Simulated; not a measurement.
# FeF3 at 15 levels of theory: results, times and hardware

FeF3 has 4 atoms, and is taken here as neutral and with spin multiplicity 4, which need not be its ground state. A run at the CCSD(T)/def2-TZVPP level (157 basis functions) needed 11 min, on 2 threads of an Arm Neoverse V2, building on an earlier run.

Neighbour distances: Fe–F 1.70 to 1.71 Å. Single points, computed with an electronic-structure code. Settings: unrestricted; no search from other starts; started from an earlier run. Each one ran with 2 threads of an Arm Neoverse V2.

| Method | Basis | Energy (hartree) | Correlation energy (hartree) | Wall time | Notes |
| --- | --- | --- | --- | --- | --- |
| PBE-D4 | def2-TZVP (138 functions) | −1562.95830 | – | 5.5 s |  |
| revPBE-D4 | def2-TZVP (138 functions) | −1563.27149 | – | 4.5 s |  |
| B97M-V | def2-TZVP (138 functions) | −1563.06350 | – | 36 s |  |
| r²SCAN-D4 | def2-TZVP (138 functions) | −1563.32915 | – | 19 s |  |
| HF | def2-TZVP (138 functions) | −1560.90022 | – | 10 s |  |
| B3LYP-D4 | def2-TZVP (138 functions) | −1563.48539 | – | 17 s |  |
| HSE06-D4 | def2-TZVP (138 functions) | −1562.91475 | – | 11 s |  |
| ωB97M-V | def2-TZVP (138 functions) | −1563.29018 | – | 55 s |  |
| PBE-QIDH | def2-TZVP (138 functions) | −1562.70786 | – | 38 s | 8 frozen orbitals |
| MP2 | def2-TZVP (138 functions) | −1562.09729 | −1.19707 | 7.0 s | 8 frozen orbitals |
| RPA@PBE | def2-TZVP (138 functions) | −1562.61519 | −1.90418 | 7.0 s | 8 frozen orbitals |
| CCSD(T) | def2-TZVPP (157 functions) | −1562.27253 | −1.36101 | 11 min | 8 frozen orbitals |

No ratio to PBE-D4/def2-TZVP is drawn for the higher levels, because of different settings or a start from an earlier run. ⟨S²⟩ of the unrestricted determinant reaches 4.38, against 3.75 for a pure spin state. The T1 diagnostic reaches 0.055, so coupled cluster is less dependable here than usual.

Neighbour distances at the start: Fe–F 1.71 to 1.74 Å. Geometry optimisations, computed with an electronic-structure code. Settings: x2c-TZVPPall (157 functions); unrestricted.

| Method | Energy (hartree) | Dipole (D) | Wall time | Hardware |
| --- | --- | --- | --- | --- |
| PBE | −1572.19013 | 1.05 | 30 s | 4 threads, Arm Neoverse V2 |
| r²SCAN | −1572.54405 | 1.21 | 71 s | 4 threads, Arm Neoverse V2 |
| PBE0 | −1572.15254 | 1.23 | 88 s | 4 threads, Arm Neoverse V1 |

No ratio to PBE is drawn for r²SCAN or PBE0, because of different hardware or possibly different numbers of steps.

The CCSD(T)/def2-TZVPP run was launched with `dft run in.yaml --threads 2 --pin off --events-out ev --progress --plain --max-ram 4352MiB`.

Each time is the wall time of a single run on a shared host, where other jobs can slow it. The times of the program are those of a development build of December 2026. Unless noted, its times include a search for a lower state from other starts. The results hold for the settings shown, and need not be converged.
